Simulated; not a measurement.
What BLYP and CCSD(T) cost for Si2H5O2F

Si2H5O2F (SMILES O[SiH](O)[SiH2]F) has 10 atoms, and is taken here as neutral and with spin multiplicity 1. A run at the CCSD(T)/def2-TZVPP level (247 basis functions) took 38 s, on 4 threads of an Intel Xeon 6975P-C (Granite Rapids).

Neighbour distances include: Si–Si 2.35 Å, Si–F 1.61 Å, Si–O 1.64 to 1.65 Å, Si–H 1.49 Å. Single points, run with an electronic-structure code. Each one ran with 4 threads of an Intel Xeon 6975P-C (Granite Rapids).

Method     Basis                       Energy (hartree)  Correlation energy (hartree)  HOMO–LUMO gap (eV)  Dipole (D)  Wall time  Notes
BLYP-D4    def2-TZVPP (247 functions)  −832.54944        –                             5.05                –           1.1 s
revPBE-D4  def2-TZVPP (247 functions)  −832.38081        –                             5.07                –           1.1 s
B97M-V     def2-TZVPP (247 functions)  −832.34240        –                             5.48                –           3.5 s
r²SCAN-D4  def2-TZVPP (247 functions)  −832.40974        –                             5.60                1.32        2.0 s      also forces
HSE06-D4   def2-TZVPP (247 functions)  −832.05352        –                             6.35                –           1.9 s
LC-ωPBE    def2-TZVPP (247 functions)  −832.25393        –                             11.95               –           1.5 s
PBE0-D4    def2-TZVPP (247 functions)  −832.07796        –                             7.12                –           1.8 s
PBE-QIDH   def2-TZVPP (247 functions)  −831.87557        –                             –                   –           3.1 s      13 frozen orbitals
MP2        def2-QZVPP (461 functions)  −831.33069        −1.05442                      –                   –           11 s       13 frozen orbitals
RPA@PBE    def2-TZVPP (247 functions)  −831.72584        −1.55219                      –                   –           2.8 s      13 frozen orbitals
CCSD(T)    def2-TZVPP (247 functions)  −831.28110        −1.03581                      –                   –           38 s       13 frozen orbitals

At the same numerical settings on the same kind of machine, PBE-QIDH/def2-TZVPP took about 2.7 times as long as BLYP-D4/def2-TZVPP, RPA@PBE/def2-TZVPP about 2.4 times and CCSD(T)/def2-TZVPP about 33 times. No ratio to BLYP-D4/def2-TZVPP is drawn for r²SCAN-D4/def2-TZVPP or MP2/def2-QZVPP, since the runs differ in settings.

The CCSD(T)/def2-TZVPP run was launched with:
    dft run in.yaml --threads 4 --pin off --events-out ev --progress --plain --max-ram 10444MiB

Each time is the wall time of a single run on a shared host, where other jobs can slow it. The times of the program are those of a development build of December 2026. Unless noted, its times include a search for a lower state from other starts. Results belong to these settings; their convergence is not shown here.
